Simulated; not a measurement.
# How long does CCSD(T) take for BSiH4O?

BSiH4O has 7 atoms, and is taken here with a charge of −1 and with spin multiplicity 1. A run at the CCSD(T)/def2-TZVPPD level (193 basis functions) took 28 s, on 2 threads of an Arm Neoverse V2.

Neighbour distances include: Si–O 1.71 Å, B–Si 1.84 Å, Si–H 1.50 Å, O–H 0.96 Å. Single points, computed with an electronic-structure code. Settings: def2-TZVPPD (193 functions). Hardware for each run: 2 threads of an Arm Neoverse V2.
- PBE-D4: 1.4 s; energy −391.77556 hartree
- r²SCAN-D4: 3.1 s; energy −391.96349 hartree
- B3LYP-D4: 2.4 s; energy −392.08523 hartree
- PBE0-D4: 2.0 s; energy −391.80599 hartree, HOMO–LUMO gap 3.02 eV
- ωB97M-V: 7.0 s; energy −391.97722 hartree
- CCSD(T) (7 frozen orbitals): 28 s; energy −391.39934 hartree, correlation energy −0.55359 hartree

On like hardware and at like settings, r²SCAN-D4 took about 2.2 times as long as PBE-D4, ωB97M-V about 5.0 times and CCSD(T) about 20 times. The highest filled level lies above zero in at least one run, where the extra charge is then held only by the finite basis.

The CCSD(T) run was launched with `dft run in.yaml --threads 2 --pin off --events-out ev --progress --plain --max-ram 4352MiB`.

Times are wall-clock times, each measured once on a shared host, where other jobs can slow it. The program was a development build of December 2026, and later builds may differ in speed. Unless noted, its times include a search for a lower state from other starts. Results belong to these settings; their convergence is not shown here.
